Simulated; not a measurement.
# How long does HSE06 take for Al16GeN14?

The system is a supercell of composition Al16GeN14 with a charge of −1 per cell. A run at the HSE06 level (31 atoms, 1×1×1 shifted k mesh) took 32 s, on 8 threads of an Intel Xeon Platinum 8488C (Sapphire Rapids), building on an earlier run. Every run below took under a minute.

Cell: 31 atoms, edges of 6.260, 6.260 and 10.035 Å, angles of 90°, 90° and 120°, 10.98 Å³ per atom. Single points with forces, run with an electronic-structure code. Settings: a 1×1×1 shifted k mesh; spin-polarised; total moment held. Each run used 8 threads of an Intel Xeon Platinum 8488C (Sapphire Rapids).
- PBE (plane waves to 550 eV with PAW (an earlier set)): 5.7 s; gap 0.91 eV, largest force 0.014 eV/Å, net moment 1.00 μB
- r²SCAN (plane waves to 500 eV with PAW (an earlier set)): 7.5 s; gap 1.56 eV, largest force 0.238 eV/Å, net moment 1.00 μB
- HSE06 (plane waves to 420 eV with PAW (an earlier set); started from an earlier run; also populations, field gradients and analysis of states): 32 s; gap 1.87 eV, largest force 0.294 eV/Å, net moment 1.00 μB

No ratio to PBE is drawn for r²SCAN or HSE06, since the runs differ in settings. At one k point in this cell, the results of HSE06 may be off.

The HSE06 run was launched with `dft run input.yaml --threads 8 --pin off --max-ram 19783MiB --backend cpu --events-out ev --progress --plain --runs-dir out`.

Times are wall-clock times, each measured once on a host shared with other jobs, which makes it rough. The program was a development build of December 2026, and later builds may differ in speed. With spin, its times can include a search for a lower state. Gaps lie between the cell's highest filled and lowest empty level on the k mesh. The 1×1×1 mesh is coarse, and a denser one would cost more. Results belong to these settings; their convergence is not shown here.
